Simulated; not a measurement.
AlGeH2Cl2 at 2 levels of theory: results, times and hardware

AlGeH2Cl2 has 6 atoms, and is taken here as neutral and with spin multiplicity 2. A run at the r²SCAN-D4/def2-SVP level (96 basis functions) took 1.6 s, on 2 threads of an Intel Xeon Gold 6455B (Sapphire Rapids). Every run below took under ten seconds.

Neighbour distances: Al–Ge 2.49 Å, Al–Cl 2.03 Å, Ge–H 1.61 Å, Al–H 1.70 Å. Single points, computed with an electronic-structure code. Settings: unrestricted. Each one ran with 2 threads of an Intel Xeon Gold 6455B (Sapphire Rapids).

Method     Basis                    Energy (hartree)  Wall time  Notes
r²SCAN-D4  def2-SVP (96 functions)  −3240.41470       1.6 s      no search from other starts
HF         STO-3G (47 functions)    −3201.17297       0.36 s

No ratio is drawn from the two times, since the runs differ in settings.

The r²SCAN-D4/def2-SVP run was launched with:
    dft run input.yaml --threads 2 --pin off --max-ram 4350MiB --events-out events.jsonl --progress --plain --runs-dir runs

Each time is the wall time of a single run on a shared host, where other jobs can slow it. The program was a development build of December 2026, and later builds may differ in speed. Unless noted, its times include a search for a lower state from other starts. Results belong to these settings; their convergence is not shown here.
